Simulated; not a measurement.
# C5H4N2Se: results and run times by method

C5H4N2Se (SMILES Cc1nc[se]c1C#N) has 12 atoms, and is taken here as neutral and with spin multiplicity 1. A run at the CCSD(T)/def2-SVP level (150 basis functions) took 51 s, on 4 threads of an Arm Neoverse V1. Every run below took under a minute.

Neighbour distances: C–Se 1.88 to 1.89 Å, C–N 1.16 to 1.37 Å, C–C 1.39 to 1.50 Å, C–H 1.09 to 1.10 Å. Single points, computed with an electronic-structure code. Each one ran with 4 threads of an Arm Neoverse V1.
- PBE0 (def2-SVPD, 213 functions; also forces): 7.8 s; energy −2702.83405 hartree, HOMO–LUMO gap 5.39 eV, dipole 3.52 D
- MP2 (def2-TZVPP, 321 functions; 16 frozen orbitals): 13 s; energy −2701.93645 hartree, correlation energy −1.44810 hartree
- CCSD(T) (def2-SVP, 150 functions; 16 frozen orbitals): 51 s; energy −2701.13200 hartree, correlation energy −1.28324 hartree

No ratio to PBE0/def2-SVPD is drawn for MP2/def2-TZVPP or CCSD(T)/def2-SVP, since the runs differ in settings.

Another geometry was used too. Neighbour distances: C–Se 1.88 Å, C–N 1.15 to 1.35 Å, C–C 1.38 to 1.49 Å, C–H 1.08 to 1.09 Å. Single point, run with an electronic-structure code. Settings: def2-SVP (150 functions); no search from other starts. r²SCAN-D4 took 2.4 s on 4 threads of an Arm Neoverse V1. Result: energy −2703.27686 hartree.

The CCSD(T)/def2-SVP run was launched with `dft run input.yaml --threads 4 --pin off --max-ram 7830MiB --events-out events.jsonl --progress --plain --runs-dir runs`.

Each time is the wall time of a single run on a shared host, where other jobs can slow it. The program was a development build of December 2026, and later builds may differ in speed. Unless noted, its times include a search for a lower state from other starts. Results belong to these settings; their convergence is not shown here.
